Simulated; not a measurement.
# The cost of calculations on Si23O47F

The system is a supercell of composition Si23O47F. A run at the HSE06 level (71 atoms, 1×1×1 k mesh) took 27 s, on one NVIDIA H100 GPU and 4 threads of an AMD EPYC 7R13 (Zen 3). Every run below took under a minute.

Cell: 71 atoms, edges of 9.902, 9.902 and 10.886 Å, angles of 90°, 90° and 120°, 13.02 Å³ per atom. Single points with forces, populations and analysis of states, run with an electronic-structure code. Settings: spin-polarised; total moment held. Hardware for each run: one NVIDIA H100 GPU and 4 threads of an AMD EPYC 7R13 (Zen 3).

| Method | Basis | k mesh | Gap (eV) | Largest force (eV/Å) | Net moment (μB) | Wall time | Notes |
| --- | --- | --- | --- | --- | --- | --- | --- |
| PBE | PAW, 420 eV | 1×1×1 shifted | 0.68 | 0.451 | 1.00 | 4.8 s | symmetry off |
| r²SCAN | PAW, 500 eV | 1×1×1 shifted | 1.04 | 1.073 | 1.00 | 8.0 s | symmetry off |
| HSE06 | PAW, 420 eV | 1×1×1 | 2.19 | 1.907 | 1.00 | 27 s |  |

No ratio to PBE is drawn for r²SCAN or HSE06, since the runs differ in settings.

The HSE06 run was launched with `dft run in.yaml --threads 4 --pin off --max-ram 42750MiB --runs-dir r --events-out ev --progress --plain --backend cuda --devices 0, --max-vram 37GiB`.

Times are wall-clock times, each measured once on a host shared with other jobs, which makes it rough. Other jobs may have used the GPU too. The times of the program are those of a development build of December 2026. With spin, its times can include a search for a lower state. Gaps lie between the cell's highest filled and lowest empty level on the k mesh. The 1×1×1 mesh is coarse, and a denser one would cost more. Results belong to these settings; their convergence is not shown here.
